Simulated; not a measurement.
# Timings for CH10AlBSi2: HF and r²SCAN

CH10AlBSi2 (SMILES [AlH2][SiH2]CB[SiH3]) has 15 atoms, and is taken here as neutral and with spin multiplicity 1. A run at the r²SCAN-D4/def2-SVP level (132 basis functions) took 3.6 s, on 2 threads of an Arm Neoverse V2. Every run below took under ten seconds.

Neighbour distances include: Al–Si 2.44 Å, Si–C 2.00 Å, B–Si 1.96 Å, B–C 1.52 Å. Single points, run with an electronic-structure code. Each run used 2 threads of an Arm Neoverse V2.

| Method | Basis | Energy (hartree) | Wall time | Notes |
| --- | --- | --- | --- | --- |
| r²SCAN-D4 | def2-SVP (132 functions) | −889.89620 | 3.6 s | no search from other starts |
| HF | STO-3G (47 functions) | −877.78676 | 0.26 s |  |

No ratio is drawn from the two times, since the runs differ in settings.

The r²SCAN-D4/def2-SVP run was launched with `dft run input.yaml --threads 2 --pin off --max-ram 4350MiB --events-out events.jsonl --progress --plain --runs-dir runs`.

Times are wall-clock times, each measured once on a shared host, where other jobs can slow it. The times of the program are those of a development build of December 2026. Unless noted, its times include a search for a lower state from other starts. Results belong to these settings; their convergence is not shown here.
